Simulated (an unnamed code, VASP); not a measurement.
What PBE and HSE06 cost for CuGaSe2

The system is a crystal of composition CuGaSe2. A run at the HSE06 level (4 atoms, 6×6×4 k mesh) took 2.0 min in the unnamed code, on 2 threads of an AMD EPYC 9R45 (Zen 5).

Cell: 4 atoms, space group P3m1, edges of 3.966, 3.966 and 6.494 Å, angles of 90°, 90° and 120°, 22.12 Å³ per atom. Single points with forces and stress, computed with the unnamed code. Settings: no spin polarisation.

Method  Basis        k mesh   Gap (eV)  Pressure (GPa)  Largest force (eV/Å)  Wall time  Hardware                                                Notes
PBE     PAW, 420 eV  12×12×4  none      2.4             0.271                 6.1 s      2 threads, AMD EPYC 9R45 (Zen 5)                        also bands on a path and fields on a grid
r²SCAN  PAW, 500 eV  6×6×4    none      0.0             0.001                 7.0 s      2 threads, Intel Xeon Platinum 8488C (Sapphire Rapids)
HSE06   PAW, 420 eV  6×6×4    none      0.7             0.258                 2.0 min    2 threads, AMD EPYC 9R45 (Zen 5)                        also bands on a path
PBE0    PAW, 420 eV  6×6×4    none      0.5             0.280                 65 s       2 threads, AMD EPYC 9R45 (Zen 5)

No ratio to PBE is drawn for r²SCAN, HSE06 or PBE0, since the runs differ in hardware or settings.

Starting cell: 4 atoms, space group P3m1, edges of 4.022, 4.022 and 6.559 Å, angles of 90°, 90° and 120°, 22.98 Å³ per atom. Relaxations of cell and atoms, run with VASP 6.6.1. Settings: a 6×6×4 k mesh; no spin polarisation.

Method  Basis                       Relaxed volume (Å³/atom)  Gap (eV)  Hardware
PBEsol  PAW (Cu, Ga_d, Se), 600 eV  21.79                     none      1 MPI rank, Intel Xeon
r²SCAN  PAW (Cu, Ga_d, Se), 660 eV  22.13                     none      1 MPI rank, AMD EPYC (Zen 5)

r²SCAN includes a first relaxation with PBE.

Starting cell: 4 atoms, space group P3m1, edges of 3.966, 3.966 and 6.494 Å, angles of 90°, 90° and 120°, 22.12 Å³ per atom. Relaxation of cell and atoms, computed with the unnamed code. Further output: fields on a grid. Settings: plane waves to 420 eV with PAW; a 6×6×4 k mesh; no spin polarisation. HSE06 took 6.5 min on 2 threads of an AMD EPYC 9R45 (Zen 5). Result: relaxed volume 22.44 Å³/atom, no gap.

The HSE06 (single point) run was launched with:
    dft run input.yaml --threads 2 --pin off --max-ram 2211MiB --backend cpu --events-out ev --progress --plain --runs-dir out

Each time is the wall time of a single run on a host shared with other jobs, which makes it rough. The times of the unnamed code are those of a development build of December 2026. Results belong to these settings; their convergence is not shown here.
